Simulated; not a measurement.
# InAl7N8: results and run times by method

The system is a periodic cell of composition InAl7N8. A run at the HSE06 level (96 atoms, 1×1×1 k mesh) needed 10 min, on 7 threads of an Arm Neoverse V2.

Cell: 96 atoms, space group P1, edges of 9.488, 10.956 and 10.170 Å, angles of 90°, 11.01 Å³ per atom. Single points with forces, populations and analysis of states, run with an electronic-structure code. Settings: a 1×1×1 k mesh; no spin polarisation. Each run used 7 threads of an Arm Neoverse V2.
- r²SCAN (plane waves to 500 eV with PAW): 73 s; gap 3.68 eV, largest force 0.213 eV/Å
- HSE06 (plane waves to 420 eV with PAW): 10 min; gap 4.46 eV, largest force 0.147 eV/Å

No ratio is drawn from the two times, since the runs differ in settings.

The HSE06 run was launched with `dft run in.yaml --threads 7 --pin off --max-ram 26600MiB --runs-dir r --events-out ev --progress --plain`.

Times are wall-clock times, each measured once on a shared host, where other jobs can slow it. The program was a development build of December 2026, and later builds may differ in speed. Gaps are read on the k mesh, which can miss the band edges. The results hold for the settings shown, and need not be converged.
